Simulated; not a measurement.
# The cost of calculations on C2H4O2S

C2H4O2S has 9 atoms, and is taken here with a charge of −1 and with spin multiplicity 2. A run at the ωB97M-V/pcseg-2 level (210 basis functions) took 58 s, on 2 threads of an Arm Neoverse V1. Every run below took under a minute.

Neighbour distances: C–S 1.75 to 1.80 Å, C–O 1.20 to 1.34 Å, O–H 0.97 Å, C–H 1.09 Å. Single points with forces, run with an electronic-structure code. Settings: unrestricted. Hardware for each run: 2 threads of an Arm Neoverse V1.

| Method | Basis | Energy (hartree) | Wall time | Notes |
| --- | --- | --- | --- | --- |
| revPBE0 | def2-SVP (94 functions) | −626.70586 | 19 s |  |
| ωB97M-V | pcseg-2 (210 functions) | −627.22269 | 58 s | density fitting |

No cost ratio is given, since the runs differ in settings.

The ωB97M-V/pcseg-2 run was launched with `dft run in.yaml --threads 2 --pin off --events-out ev --progress --plain --max-ram 4352MiB`.

Each time is the wall time of a single run on a shared host, where other jobs can slow it. The times of the program are those of a development build of December 2026. Unless noted, its times include a search for a lower state from other starts. The results hold for the settings shown, and need not be converged.
